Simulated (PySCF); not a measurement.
Timings for PmH8O4: revPBE and CAM-B3LYP

PmH8O4 has 13 atoms, and is taken here with a charge of +3 and with spin multiplicity 1. A run at the CAM-B3LYP level (129 basis functions) took 9.6 s in PySCF, on 2 threads of an Arm Neoverse V2, building on an earlier run. Every run below took under ten seconds.

Neighbour distances: Pm–O 2.35 Å, O–H 0.98 Å. Single points with forces, run with PySCF 2.14.0. Settings: Pm lcecp-1-SVP with ECP50, O def2-SVP, H def2-SVP (129 functions); density fitting; 4 f electrons in the core, outside the multiplicity; started from an earlier run. Hardware for each run: 2 threads of an Arm Neoverse V2.

Method     Energy (hartree)  HOMO–LUMO gap (eV)  Wall time
revPBE     −338.57282        6.10                7.9 s
CAM-B3LYP  −338.50006        11.50               9.6 s

No ratio is drawn from the two times, because of a start from an earlier run.

The CAM-B3LYP run was launched with:
    OMP_NUM_THREADS=2 python run.py

Times are wall-clock times, each measured once on a shared host, where other jobs can slow it. The results hold for the settings shown, and need not be converged.
